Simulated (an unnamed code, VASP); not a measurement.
# LuBi: results and run times by method

The system is a crystal of composition LuBi. A relaxation of cell and atoms at the r²SCAN+rVV10 level (8 atoms, 6×6×2 k mesh) needed 79 s in the unnamed code, on 4 threads of an AMD EPYC 9R45 (Zen 5).

Starting cell: 8 atoms, space group P6_3mc, edges of 5.161, 5.161 and 11.869 Å, angles of 90°, 90° and 120°, 34.23 Å³ per atom. Relaxation of cell and atoms, computed with the unnamed code. Further output: fields on a grid. Settings: plane waves to 500 eV with PAW; a 6×6×2 k mesh; no spin polarisation. r²SCAN+rVV10 took 79 s on 4 threads of an AMD EPYC 9R45 (Zen 5). Result: relaxed volume 35.26 Å³/atom, gap 0.22 eV.

The cell is the same as at the start above. Single point with forces, stress and fields on a grid, computed with VASP 6.6.1. Settings: plane waves to 600 eV with PAW (Bi_d, Lu); a 6×6×2 k mesh; no spin polarisation; PBEsol. Result: pressure 0.1 GPa.

The r²SCAN+rVV10 run was launched with `dft run input.yaml --threads 4 --pin off --max-ram 4608MiB --backend cpu --events-out ev --progress --plain --runs-dir out`.

Each time is the wall time of a single run on a host shared with other jobs, which makes it rough. The unnamed code was a development build of December 2026, and later builds may differ in speed. Gaps are read on the k mesh, which can miss the band edges. The results hold for the settings shown, and need not be converged.
